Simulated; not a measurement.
# What r²SCAN and CCSD(T) cost for C4H8N2Si

C4H8N2Si (SMILES Cc1nc([SiH3])c[nH]1) has 15 atoms, and is taken here as neutral and with spin multiplicity 1. A run at the CCSD(T)/def2-SVP level (142 basis functions) finished in 80 s, on 2 threads of an Intel Xeon at 2.5 GHz (Skylake/Cascade Lake). Every run below took under five minutes.

Neighbour distances include: Si–C 1.86 Å, C–N 1.32 to 1.39 Å, C–C 1.38 to 1.49 Å, Si–H 1.49 to 1.50 Å. Single points, computed with an electronic-structure code. Each one ran with 2 threads of an Intel Xeon at 2.5 GHz (Skylake/Cascade Lake).

| Method | Basis | Energy (hartree) | Correlation energy (hartree) | Wall time | Notes |
| --- | --- | --- | --- | --- | --- |
| MP2 | def2-TZVPP (340 functions) | −555.24542 | −1.17737 | 43 s | 11 frozen orbitals |
| CCSD(T) | def2-SVP (142 functions) | −554.72677 | −1.05535 | 80 s | 11 frozen orbitals |

No ratio is drawn from the two times, since the runs differ in settings.

Another geometry was used too. Neighbour distances include: Si–C 1.87 Å, C–N 1.30 to 1.37 Å, C–C 1.37 to 1.48 Å, Si–H 1.46 to 1.47 Å. Single point, run with an electronic-structure code. Settings: def2-SVP (142 functions); no search from other starts. r²SCAN-D4 took 7.8 s on 2 threads of an Intel Xeon at 2.5 GHz (Skylake/Cascade Lake). Result: energy −555.77106 hartree, HOMO–LUMO gap 5.54 eV.

The CCSD(T)/def2-SVP run was launched with `dft run input.yaml --threads 2 --pin off --max-ram 5220MiB --events-out events.jsonl --progress --plain --runs-dir runs`.

Each time is the wall time of a single run on a shared host, where other jobs can slow it. The times of the program are those of a development build of December 2026. Unless noted, its times include a search for a lower state from other starts. The results hold for the settings shown, and need not be converged.
